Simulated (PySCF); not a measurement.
# How long does TPSSh take for C3N3Tb?

C3N3Tb has 7 atoms, and is taken here with a charge of +1 and with spin multiplicity 1. A run at the TPSSh level (114 basis functions) took 9.7 s in PySCF, on 2 threads of an Intel Xeon Platinum 8488C (Sapphire Rapids), building on an earlier run. Every run below took under ten seconds.

Neighbour distances: Tb–N 2.04 Å, Tb–C 3.24 Å, C–N 1.21 Å. Single points with forces, run with PySCF 2.14.0. Settings: Tb lcecp-2-SVP with ECP53, N def2-SVP, C def2-SVP (114 functions); density fitting; 7 f electrons in the core, outside the multiplicity; started from an earlier run. Each one ran with 2 threads of an Intel Xeon Platinum 8488C (Sapphire Rapids).

| Method | Energy (hartree) | HOMO–LUMO gap (eV) | Wall time |
| --- | --- | --- | --- |
| BLYP | −321.30303 | 1.93 | 8.3 s |
| TPSSh | −321.38293 | 3.26 | 9.7 s |

No cost ratio is given, because of a start from an earlier run.

The TPSSh run was launched with `OMP_NUM_THREADS=2 python run.py`.

Times are wall-clock times, each measured once on a host shared with other jobs, which makes it rough. Results belong to these settings; their convergence is not shown here.
